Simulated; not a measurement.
# Mg3O3 at 6 levels of theory: results, times and hardware

Mg3O3 has 6 atoms, and is taken here as neutral and with spin multiplicity 1. A run at the CCSD(T)/def2-SVP level (96 basis functions) took 8.5 s, on 4 threads of an Arm Neoverse V2, building on an earlier run. Every run below took under ten seconds.

Neighbour distances: Mg–Mg 2.83 to 3.01 Å, Mg–O 1.83 to 1.99 Å, O–O 1.54 Å. Single points, computed with an electronic-structure code. Settings: no search from other starts; started from an earlier run. Hardware for each run: 4 threads of an Arm Neoverse V2.

| Method | Basis | Energy (hartree) | Correlation energy (hartree) | HOMO–LUMO gap (eV) | Dipole (D) | Wall time | Notes |
| --- | --- | --- | --- | --- | --- | --- | --- |
| PBE-D4 | def2-TZVP (189 functions) | −825.47493 | – | 1.75 | 1.22 | 1.9 s | also forces |
| r²SCAN-D4 | def2-TZVP (189 functions) | −825.88121 | – | 2.01 | – | 3.6 s |  |
| BHLYP-D4 | def2-TZVP (189 functions) | −825.94549 | – | 4.31 | – | 2.8 s |  |
| PBE0-D4 | def2-TZVP (189 functions) | −825.50321 | – | 3.08 | – | 2.8 s |  |
| ωB97X-V | def2-TZVP (189 functions) | −825.86849 | – | 6.48 | – | 6.5 s |  |
| CCSD(T) | def2-SVP (96 functions) | −823.74390 | −0.70863 | – | – | 8.5 s | 6 frozen orbitals |

No ratio to PBE-D4/def2-TZVP is drawn for the higher levels, since the runs differ in settings.

The CCSD(T)/def2-SVP run was launched with `dft run in.yaml --threads 4 --pin off --events-out ev --progress --plain --max-ram 3916MiB`.

Each time is the wall time of a single run on a host shared with other jobs, which makes it rough. The program was a development build of December 2026, and later builds may differ in speed. The results hold for the settings shown, and need not be converged.
